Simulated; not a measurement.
How long does r²SCAN take for Lu2CF2?

The system is a slab of composition Lu2CF2. A run at the r²SCAN level (5 atoms, 9×9×1 k mesh) needed 17 s, on 4 threads of an Arm Neoverse V1.

Cell: 5 atoms, edges of 3.460, 3.460 and 34.000 Å, angles of 90°, 90° and 120°. Single points with forces, stress, bands on a path, populations and fields on a grid, run with an electronic-structure code. Settings: a 9×9×1 k mesh.

Method          Basis                           Gap (eV)  Largest force (eV/Å)  Wall time  Hardware                          Notes
PBE-D3(BJ)+SOC  fully relativistic PAW, 420 eV  1.15      0.043                 35 s       4 threads, AMD EPYC 9R45 (Zen 5)  noncollinear spin
r²SCAN          PAW, 500 eV                     1.47      0.201                 17 s       4 threads, Arm Neoverse V1        no spin polarisation

No ratio is drawn from the two times, since the runs differ in hardware and settings.

The r²SCAN run was launched with:
    dft run input.yaml --threads 4 --pin off --max-ram 10240MiB --backend cpu --events-out ev --progress --plain --runs-dir out

Each time is the wall time of a single run on a shared host, where other jobs can slow it. The times of the program are those of a development build of December 2026. With spin, its times can include a search for a lower state. Gaps lie between the cell's highest filled and lowest empty level on the k mesh. The results hold for the settings shown, and need not be converged.
